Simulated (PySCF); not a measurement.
# How long does B3LYP take for C2H10OSi2?

C2H10OSi2 (SMILES CC([SiH3])O[SiH3]) has 15 atoms, and is taken here as neutral and with spin multiplicity 1. An NMR calculation at the B3LYP/pcSseg-1 level (149 basis functions) needed 15 s in PySCF, on 1 thread of an Arm Neoverse V1. Every run below took under a minute.

Neighbour distances include: Si–O 1.67 Å, Si–C 1.91 Å, C–O 1.42 Å, C–C 1.52 Å. NMR calculations, computed with PySCF 2.14.0 (with in-house routines). Settings: pcSseg-1 (149 functions); density fitting. Each one ran with 1 thread of an Arm Neoverse V1.
- KT3: 25 s; mean C shielding 138.3 ppm, mean H shielding 27.96 ppm, HOMO–LUMO gap 6.11 eV
- PBE: 22 s; mean C shielding 135.0 ppm, mean H shielding 27.69 ppm, HOMO–LUMO gap 5.96 eV
- B3LYP: 15 s; mean C shielding 135.4 ppm, mean H shielding 28.03 ppm, HOMO–LUMO gap 7.81 eV
- B97-2: 14 s; mean C shielding 141.3 ppm, mean H shielding 28.03 ppm, HOMO–LUMO gap 8.02 eV
- PBE0: 13 s; mean C shielding 141.8 ppm, mean H shielding 27.87 ppm, HOMO–LUMO gap 8.23 eV

With matching settings and hardware, PBE0 took about 0.63 times as long as PBE. A ratio under one can come from fewer iterations or a quieter host.

Times are wall-clock times, each measured once on a shared host, where other jobs can slow it. Results belong to these settings; their convergence is not shown here.
